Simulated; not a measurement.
# Mg8O8: results and run times by method

Mg8O8 has 16 atoms, and is taken here as neutral and with spin multiplicity 3, which need not be its ground state. A run at the PBE0-D4/def2-SVP level (256 basis functions) took 69 s, on 4 threads of an Arm Neoverse V2. Every run below took under five minutes.

Neighbour distances: Mg–Mg 2.63 to 2.92 Å, Mg–O 1.93 to 2.12 Å. Single points, computed with an electronic-structure code. Settings: def2-SVP (256 functions); no search from other starts. Each run used 4 threads of an Arm Neoverse V2.

| Method | Energy (hartree) | Wall time | Notes |
| --- | --- | --- | --- |
| PBE-D4 | −2200.65103 | 36 s | unrestricted; started from an earlier run |
| B97M-V | −2201.65847 | 2.5 min | restricted open-shell; also forces |
| PBE0-D4 | −2200.74332 | 69 s | unrestricted |

No ratio to PBE-D4 is drawn for B97M-V or PBE0-D4, since the runs differ in settings.

The PBE0-D4 run was launched with `dft run in.yaml --threads 4 --pin off --events-out ev --progress --plain --max-ram 6963MiB`.

Times are wall-clock times, each measured once on a host shared with other jobs, which makes it rough. The times of the program are those of a development build of December 2026. Results belong to these settings; their convergence is not shown here.
